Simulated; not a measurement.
# How long does HSE06 take for VCuO3?

The system is a crystal of composition VCuO3. A run at the HSE06 level (5 atoms, 6×6×4 k mesh) needed 2.6 min, on 4 threads of an Arm Neoverse V2. Every run below took under five minutes.

Cell: 5 atoms, space group Cm, edges of 5.607, 5.607 and 4.600 Å, angles of 109.8°, 109.8° and 32.7°, 14.60 Å³ per atom. Single points with forces, stress and bands on a path, computed with an electronic-structure code. Settings: no spin polarisation. Each run used 4 threads of an Arm Neoverse V2.

| Method | Basis | k mesh | Gap (eV) | Pressure (GPa) | Largest force (eV/Å) | Wall time | Notes |
| --- | --- | --- | --- | --- | --- | --- | --- |
| PBE | PAW, 420 eV | 8×8×6 | 0.99 | 4.0 | 0.376 | 8.0 s | also fields on a grid |
| r²SCAN | PAW, 500 eV | 8×8×6 | 1.04 | 0.0 | 0.004 | 15 s |  |
| HSE06 | PAW, 420 eV | 6×6×4 | 2.13 | −1.1 | 1.564 | 2.6 min |  |

No ratio to PBE is drawn for r²SCAN or HSE06, since the runs differ in settings.

The HSE06 run was launched with `dft run input.yaml --threads 4 --pin off --max-ram 4608MiB --backend cpu --events-out ev --progress --plain --runs-dir out`.

Each time is the wall time of a single run on a host shared with other jobs, which makes it rough. The times of the program are those of a development build of December 2026. Gaps are read on the k mesh, which can miss the band edges. The results hold for the settings shown, and need not be converged.
